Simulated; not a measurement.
Si2NH9S at 12 levels of theory: results, times and hardware

Si2NH9S has 13 atoms, and is taken here as neutral and with spin multiplicity 1. A run at the CCSD(T)/def2-TZVPP level (283 basis functions) took 31 s, on 8 threads of an Intel Xeon 6975P-C (Granite Rapids). Every run below took under a minute.

Neighbour distances include: Si–Si 2.32 Å, Si–N 1.88 Å, S–H 1.34 Å, Si–H 1.48 to 1.51 Å. No bond of normal length joins Si2NH8 and HS, which come within 1.99 Å. The geometry comes from a search for a transition state. Single points, computed with an electronic-structure code. Hardware for each run: 8 threads of an Intel Xeon 6975P-C (Granite Rapids).

Method     Basis                       Energy (hartree)  Correlation energy (hartree)  HOMO–LUMO gap (eV)  Wall time  Notes
LDA        def2-TZVPP (283 functions)  −1033.17563       –                             –                   0.75 s
PBE-D4     def2-TZVPP (283 functions)  −1036.84551       –                             –                   0.95 s
B97M-V     def2-TZVPP (283 functions)  −1037.12609       –                             –                   3.5 s
r²SCAN-D4  def2-TZVPP (283 functions)  −1037.27460       –                             –                   1.6 s
HF         STO-3G (41 functions)       −1023.23947       –                             –                   0.10 s
B3LYP-D4   def2-TZVPP (283 functions)  −1037.47355       –                             –                   1.4 s
PBE0-D4    def2-TZVPP (283 functions)  −1036.94306       –                             4.95                1.8 s
ωB97M-V    def2-TZVPP (283 functions)  −1037.27125       –                             –                   3.8 s
B2PLYP     def2-TZVPP (283 functions)  −1036.95942       –                             –                   2.9 s      16 frozen orbitals
MP2        def2-QZVPP (537 functions)  −1035.89171       −0.74219                      –                   11 s       16 frozen orbitals
RPA@PBE    def2-TZVPP (283 functions)  −1036.29517       −1.24189                      –                   2.2 s      16 frozen orbitals
CCSD(T)    def2-TZVPP (283 functions)  −1035.90515       −0.78801                      –                   31 s       16 frozen orbitals

With matching settings and hardware, B2PLYP/def2-TZVPP took about 0.83 times as long as B97M-V/def2-TZVPP, RPA@PBE/def2-TZVPP about 0.63 times and CCSD(T)/def2-TZVPP about 8.8 times. A ratio under one can come from fewer iterations or a quieter host. No ratio to B97M-V/def2-TZVPP is drawn for MP2/def2-QZVPP, since the runs differ in settings.

The CCSD(T)/def2-TZVPP run was launched with:
    dft run in.yaml --threads 8 --pin off --events-out ev --progress --plain --max-ram 19148MiB

Each time is the wall time of a single run on a shared host, where other jobs can slow it. The times of the program are those of a development build of December 2026. Unless noted, its times include a search for a lower state from other starts. The results hold for the settings shown, and need not be converged.
